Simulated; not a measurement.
# How long does PBE0 take for Ga7N7?

Ga7N7 has 14 atoms, and is taken here as neutral and with spin multiplicity 3, which need not be its ground state. A run at the PBE0-D4/def2-TZVP level (553 basis functions) needed 14 s, on one NVIDIA H100 GPU and 2 threads of an AMD EPYC 7R13 (Zen 3). Every run below took under five minutes.

Neighbour distances: Ga–Ga 2.79 to 2.90 Å, Ga–N 1.82 to 1.96 Å. Single points, computed with an electronic-structure code. Settings: unrestricted; no search from other starts; density fitting. Each one ran with one NVIDIA H100 GPU and 2 threads of an AMD EPYC 7R13 (Zen 3).
- PBE-D4 (def2-TZVP, 553 functions; started from an earlier run): 13 s; energy −13854.94078 hartree
- B97 (ANO-RCC-VTZP, 511 functions): 60 s; energy −13989.88135 hartree
- PBE0-D4 (def2-TZVP, 553 functions): 14 s; energy −13855.14229 hartree

No ratio to PBE-D4/def2-TZVP is drawn for B97/ANO-RCC-VTZP or PBE0-D4/def2-TZVP, since the runs differ in settings. ⟨S²⟩ of the unrestricted determinant reaches 2.76, against 2.00 for a pure spin state.

The PBE0-D4/def2-TZVP run was launched with `dft run in.yaml --threads 2 --pin off --events-out ev --progress --plain --max-ram 32768MiB --backend cuda --devices 0, --max-vram 18GiB`.

Each time is the wall time of a single run on a shared host, where other jobs can slow it. Other jobs may have used the GPU too. The program was a development build of December 2026, and later builds may differ in speed. The results hold for the settings shown, and need not be converged.
